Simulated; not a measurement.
# Zn2S2: results and run times by method

Zn2S2 has 4 atoms, and is taken here with a charge of +1 and with spin multiplicity 2. A run at the CCSD(T)/def2-TZVP level (170 basis functions) finished in 2.7 min, on 4 threads of an Arm Neoverse V1, building on an earlier run. Every run below took under five minutes.

Neighbour distances: Zn–S 2.30 to 2.31 Å, S–S 2.02 Å. Single points, run with an electronic-structure code. Settings: def2-TZVP (170 functions); unrestricted; no search from other starts; started from an earlier run. Each one ran with 4 threads of an Arm Neoverse V1.

| Method | Energy (hartree) | Correlation energy (hartree) | Wall time | Notes |
| --- | --- | --- | --- | --- |
| PBE-D4 | −4354.08538 | – | 4.1 s | also forces |
| r²SCAN-D4 | −4354.85245 | – | 11 s |  |
| PBE0-D4 | −4354.16591 | – | 9.0 s |  |
| ωB97M-V | −4354.68429 | – | 43 s |  |
| ωB97X-V | −4354.44490 | – | 40 s |  |
| CCSD(T) | −4351.56029 | −1.09515 | 2.7 min | 28 frozen orbitals |

No ratio to PBE-D4 is drawn for the higher levels, since the runs differ in settings. ⟨S²⟩ of the unrestricted determinant reaches 1.68, against 0.75 for a pure spin state.

The CCSD(T) run was launched with `dft run in.yaml --threads 4 --pin off --events-out ev --progress --plain --max-ram 4787MiB`.

Each time is the wall time of a single run on a shared host, where other jobs can slow it. The program was a development build of December 2026, and later builds may differ in speed. The results hold for the settings shown, and need not be converged.
